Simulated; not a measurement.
# The cost of calculations on C5H3F

C5H3F (SMILES C#CC#CCF) has 9 atoms, and is taken here as neutral and with spin multiplicity 1. A run at the CCSD(T)/def2-SVP level (99 basis functions) took 21 s, on 2 threads of an Intel Xeon at 2.5 GHz (Skylake/Cascade Lake). Every run below took under a minute.

Neighbour distances: C–F 1.38 Å, C–C 1.22 to 1.45 Å, C–H 1.07 to 1.11 Å. Single points, computed with an electronic-structure code. Each run used 2 threads of an Intel Xeon at 2.5 GHz (Skylake/Cascade Lake).

| Method | Basis | Energy (hartree) | Correlation energy (hartree) | Wall time | Notes |
| --- | --- | --- | --- | --- | --- |
| MP2 | def2-TZVPP (228 functions) | −291.50917 | −1.01270 | 16 s | 6 frozen orbitals |
| CCSD(T) | def2-SVP (99 functions) | −291.03492 | −0.87792 | 21 s | 6 frozen orbitals |

No cost ratio is given, since the runs differ in settings.

Another geometry was used too. Neighbour distances: C–F 1.38 Å, C–C 1.20 to 1.44 Å, C–H 1.05 to 1.10 Å. Single point, computed with an electronic-structure code. Settings: def2-SVP (99 functions); no search from other starts. r²SCAN-D4 took 4.2 s on 2 threads of an Intel Xeon at 2.5 GHz (Skylake/Cascade Lake). Result: energy −291.64829 hartree, HOMO–LUMO gap 4.72 eV.

The CCSD(T)/def2-SVP run was launched with `dft run input.yaml --threads 2 --pin off --max-ram 5220MiB --events-out events.jsonl --progress --plain --runs-dir runs`.

Each time is the wall time of a single run on a host shared with other jobs, which makes it rough. The program was a development build of December 2026, and later builds may differ in speed. Unless noted, its times include a search for a lower state from other starts. Results belong to these settings; their convergence is not shown here.
